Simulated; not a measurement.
# What PBEsol and r²SCAN cost for CsO2Cl

The system is a crystal of composition CsO2Cl. A run at the r²SCAN+rVV10 level (8 atoms, 6×6×3 k mesh) finished in 2.8 min, on 4 threads of an Arm Neoverse V2. Every run below took under five minutes.

Cell: 8 atoms, space group Cmcm, edges of 4.813, 4.813 and 8.574 Å, angles of 90°, 90° and 90.6°, 24.82 Å³ per atom. Single points, computed with an electronic-structure code. Settings: a 6×6×3 k mesh; no spin polarisation. Hardware for each run: 4 threads of an Arm Neoverse V2.

| Method | Basis | Gap (eV) | Pressure (GPa) | Largest force (eV/Å) | Wall time | Notes |
| --- | --- | --- | --- | --- | --- | --- |
| PBEsol | PAW, 420 eV | 2.27 | −1.5 | 0.319 | 3.4 s | also forces and stress |
| revPBE | PAW, 420 eV | 2.48 | 1.8 | 0.200 | 7.6 s | also forces, stress and DOS |
| r²SCAN+rVV10 | PAW, 500 eV | 2.77 | – | – | 2.8 min | also fields on a grid and optical spectra |

No ratio to PBEsol is drawn for r²SCAN+rVV10, since the runs differ in settings.

The r²SCAN+rVV10 run was launched with `dft run input.yaml --threads 4 --pin off --max-ram 11264MiB --backend cpu --events-out ev --progress --plain --runs-dir out`.

Each time is the wall time of a single run on a host shared with other jobs, which makes it rough. The times of the program are those of a development build of December 2026. Gaps are read on the k mesh, which can miss the band edges. Results belong to these settings; their convergence is not shown here.
